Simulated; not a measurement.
# Timings for VO2: BLYP, r²SCAN and more

The system is a periodic cell of composition VO2. A run at the r²SCAN level (12 atoms, 9×4×4 k mesh) finished in 4.4 min, on 4 threads of an Intel Xeon at 2.5 GHz (Skylake/Cascade Lake). Every run below took under five minutes.

Cell: 12 atoms, space group P-1, edges of 2.933, 7.360 and 7.415 Å, angles of 88.5°, 80° and 81.1°, 12.98 Å³ per atom. Single points with forces, stress and bands on a path, computed with an electronic-structure code. Settings: a 9×4×4 k mesh; spin-polarised. Hardware for each run: 4 threads of an Intel Xeon at 2.5 GHz (Skylake/Cascade Lake).
- BLYP (plane waves to 420 eV with PAW; also band characters): 2.3 min; no gap, pressure −2.4 GPa, largest force 0.585 eV/Å, net moment 4.00 μB
- RPBE (plane waves to 420 eV with PAW; also band characters): 2.5 min; no gap, pressure −3.0 GPa, largest force 0.545 eV/Å, net moment 4.00 μB
- r²SCAN (plane waves to 500 eV with PAW): 4.4 min; no gap, pressure −10.6 GPa, largest force 0.895 eV/Å, net moment 4.00 μB

No ratio to BLYP is drawn for r²SCAN, since the runs differ in settings. The forces show that the atoms are well away from equilibrium.

The r²SCAN run was launched with `dft run input.yaml --threads 4 --pin off --max-ram 11264MiB --backend cpu --events-out ev --progress --plain --runs-dir out`.

Times are wall-clock times, each measured once on a host shared with other jobs, which makes it rough. The times of the program are those of a development build of December 2026. With spin, its times can include a search for a lower state. Some runs may not have reached the lowest state. Results belong to these settings; their convergence is not shown here.
